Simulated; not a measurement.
# What PBE and CCSD(T) cost for Si2H5O2

Si2H5O2 (SMILES O[Si](O)[SiH3]) has 9 atoms, and is taken here as neutral and with spin multiplicity 2. A run at the CCSD(T)/def2-TZVPP level (216 basis functions) finished in 3.3 min, on 4 threads of an Arm Neoverse V2.

Neighbour distances: Si–Si 2.36 Å, Si–O 1.65 to 1.66 Å, Si–H 1.49 Å, O–H 0.96 Å. Single points, computed with an electronic-structure code. Settings: unrestricted. Each run used 4 threads of an Arm Neoverse V2.

| Method | Basis | Energy (hartree) | Correlation energy (hartree) | Dipole (D) | Wall time | Notes |
| --- | --- | --- | --- | --- | --- | --- |
| LDA | def2-TZVPP (216 functions) | −729.14924 | – | – | 1.2 s |  |
| revPBE-D4 | def2-TZVPP (216 functions) | −732.42055 | – | – | 2.1 s |  |
| B97M-V | def2-TZVPP (216 functions) | −732.37619 | – | – | 8.5 s |  |
| r²SCAN-D4 | def2-TZVPP (216 functions) | −732.45058 | – | 1.77 | 6.0 s | also forces |
| HSE06-D4 | def2-TZVPP (216 functions) | −732.15232 | – | – | 3.3 s |  |
| PBE0-D4 | def2-TZVPP (216 functions) | −732.17273 | – | – | 3.1 s |  |
| r²SCAN0-D4 | def2-TZVPP (216 functions) | −732.41990 | – | – | 6.5 s |  |
| B2PLYP | def2-TZVPP (216 functions) | −732.23358 | – | – | 4.8 s | 12 frozen orbitals |
| MP2 | def2-QZVPP (404 functions) | −731.44170 | −0.76374 | – | 15 s | 12 frozen orbitals |
| RPA@PBE | def2-TZVPP (216 functions) | −731.77150 | −1.18108 | – | 6.0 s | 12 frozen orbitals |
| CCSD(T) | def2-TZVPP (216 functions) | −731.42112 | −0.76943 | – | 3.3 min | 12 frozen orbitals |

No ratio to LDA/def2-TZVPP is drawn for the higher levels, because of different settings or searches for a lower state.

Neighbour distances: Si–Si 2.36 Å, Si–O 1.65 to 1.66 Å, Si–H 1.49 Å, O–H 0.96 Å. Single points, computed with an electronic-structure code. Settings: unrestricted.

| Method | Basis | Energy (hartree) | Correlation energy (hartree) | Dipole (D) | Wall time | Hardware | Notes |
| --- | --- | --- | --- | --- | --- | --- | --- |
| PBE-D4 | def2-TZVPP (216 functions) | −732.11729 | – | 1.73 | 3.7 s | 2 threads, AMD EPYC 7R13 (Zen 3) | also forces |
| MP2 | def2-QZVPP (404 functions) | −731.44170 | −0.76374 | – | 2.7 s | 1 × NVIDIA H100 + 2 threads, AMD EPYC 7R13 (Zen 3) | 12 frozen orbitals |
| CCSD(T) | def2-TZVPP (216 functions) | −731.42112 | −0.76943 | – | 5.5 s | 1 × NVIDIA H100 + 2 threads, AMD EPYC 7R13 (Zen 3) | 12 frozen orbitals |

No ratio to PBE-D4/def2-TZVPP is drawn for MP2/def2-QZVPP or CCSD(T)/def2-TZVPP, since the runs differ in hardware and settings.

Neighbour distances at the start: Si–Si 2.38 Å, Si–O 1.68 to 1.70 Å, Si–H 1.51 Å, O–H 0.97 to 0.98 Å. Geometry optimisations, run with an electronic-structure code. Settings: unrestricted.

| Method | Basis | Energy (hartree) | Dipole (D) | Wall time | Hardware |
| --- | --- | --- | --- | --- | --- |
| r²SCAN-D4 | def2-SVP (89 functions) | −732.04171 | 2.02 | 4.7 min | 1 thread, AMD EPYC (Zen 3) |
| PBE0-D4 | def2-TZVP (166 functions) | −732.16898 | 1.78 | 31 s | 4 threads, Arm Neoverse V2 |

No cost ratio is given, since the runs differ in hardware and settings.

The CCSD(T)/def2-TZVPP (CPU) run was launched with `dft run in.yaml --threads 4 --pin off --events-out ev --progress --plain --max-ram 10444MiB`.

Each time is the wall time of a single run on a host shared with other jobs, which makes it rough. Other jobs may have used the GPU too. The program was a development build of December 2026, and later builds may differ in speed. Unless noted, its times include a search for a lower state from other starts. Results belong to these settings; their convergence is not shown here.
